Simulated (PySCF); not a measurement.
# LuN2 at 4 levels of theory: results, times and hardware

LuN2 has 3 atoms, and is taken here with a charge of +3 and with spin multiplicity 1. A run at the PBE0 level (109 basis functions) finished in 3.9 s in PySCF, on 2 threads of an Arm Neoverse V2, building on an earlier run. Every run below took under ten seconds.

Neighbour distances: Lu–N 2.25 Å, N–N 1.12 Å. Single points with forces, run with PySCF 2.14.0. Settings: Lu def2-SVP with ECP28, N def2-SVP (109 functions); density fitting; started from an earlier run. Each run used 2 threads of an Arm Neoverse V2.

| Method | Energy (hartree) | HOMO–LUMO gap (eV) | Wall time |
| --- | --- | --- | --- |
| BLYP | −1344.27415 | 4.09 | 4.6 s |
| revPBE | −1344.52355 | 4.25 | 4.3 s |
| HF | −1339.92157 | 15.02 | 2.8 s |
| PBE0 | −1343.95085 | 7.30 | 3.9 s |

No ratio to BLYP is drawn for PBE0, because of a start from an earlier run.

The PBE0 run was launched with `OMP_NUM_THREADS=2 python run.py`.

Each time is the wall time of a single run on a shared host, where other jobs can slow it. Results belong to these settings; their convergence is not shown here.
